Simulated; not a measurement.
# CH6BLiOSi at 2 levels of theory: results, times and hardware

CH6BLiOSi has 11 atoms, and is taken here as neutral and with spin multiplicity 1. A run at the r²SCAN-D4/def2-SVP level (99 basis functions) took 2.2 s, on 2 threads of an Intel Xeon at 2.7 GHz. Every run below took under ten seconds.

Neighbour distances include: Si–O 1.71 Å, Li–Si 2.45 Å, B–O 1.29 Å, B–C 1.58 Å. Single points, run with an electronic-structure code. Each run used 2 threads of an Intel Xeon at 2.7 GHz.

| Method | Basis | Energy (hartree) | Wall time | Notes |
| --- | --- | --- | --- | --- |
| r²SCAN-D4 | def2-SVP (99 functions) | −438.54948 | 2.2 s | no search from other starts |
| HF | STO-3G (35 functions) | −432.14010 | 0.39 s |  |

No ratio is drawn from the two times, since the runs differ in settings.

The r²SCAN-D4/def2-SVP run was launched with `dft run input.yaml --threads 2 --pin off --max-ram 4350MiB --events-out events.jsonl --progress --plain --runs-dir runs`.

Times are wall-clock times, each measured once on a host shared with other jobs, which makes it rough. The times of the program are those of a development build of December 2026. Unless noted, its times include a search for a lower state from other starts. The results hold for the settings shown, and need not be converged.
